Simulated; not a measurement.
# CH7GeOSi at 2 levels of theory: results, times and hardware

CH7GeOSi (SMILES [CH3][GeH2][O][SiH2+]) has 11 atoms, and is taken here with a charge of +1 and with spin multiplicity 1. A run at the r²SCAN-D4/def2-SVP level (113 basis functions) finished in 3.3 s, on 2 threads of an Intel Xeon Platinum 8259CL (Cascade Lake). Every run below took under ten seconds.

Neighbour distances include: Ge–O 2.00 Å, Ge–C 1.96 Å, Si–O 1.54 Å, Ge–H 1.51 Å. Single points, computed with an electronic-structure code. Hardware for each run: 2 threads of an Intel Xeon Platinum 8259CL (Cascade Lake).
- r²SCAN-D4 (def2-SVP, 113 functions; no search from other starts): 3.3 s; energy −2483.25364 hartree, HOMO–LUMO gap 4.61 eV
- HF (STO-3G, 44 functions): 0.50 s; energy −2452.53709 hartree

No ratio is drawn from the two times, since the runs differ in settings.

The r²SCAN-D4/def2-SVP run was launched with `dft run input.yaml --threads 2 --pin off --max-ram 4350MiB --events-out events.jsonl --progress --plain --runs-dir runs`.

Each time is the wall time of a single run on a host shared with other jobs, which makes it rough. The times of the program are those of a development build of December 2026. Unless noted, its times include a search for a lower state from other starts. Results belong to these settings; their convergence is not shown here.
